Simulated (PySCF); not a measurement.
# C8H15PS at 2 levels of theory: results, times and hardware

C8H15PS (SMILES C=CP(=S)(C(C)C)C1CC1) has 25 atoms, and is taken here as neutral and with spin multiplicity 1. An NMR calculation at the PBE0/pcSseg-1 level (259 basis functions) finished in 72 s in PySCF, on 1 thread of an Intel Xeon Platinum 8488C (Sapphire Rapids). Every run below took under five minutes.

Neighbour distances: P–S 1.96 Å, C–P 1.81 to 1.85 Å, C–C 1.33 to 1.52 Å, C–H 1.09 to 1.11 Å. NMR calculations, computed with PySCF 2.14.0 (with in-house routines). Settings: pcSseg-1 (259 functions); density fitting. Each run used 1 thread of an Intel Xeon Platinum 8488C (Sapphire Rapids).
- PBE0 (continuum solvent, chloroform): 72 s; mean C shielding 137.4 ppm, mean H shielding 29.07 ppm, HOMO–LUMO gap 5.86 eV
- mPW1PW91: 72 s; mean C shielding 136.4 ppm, mean H shielding 29.23 ppm, HOMO–LUMO gap 5.42 eV

No ratio is drawn from the two times, since the runs differ in settings.

Times are wall-clock times, each measured once on a host shared with other jobs, which makes it rough. Results belong to these settings; their convergence is not shown here.
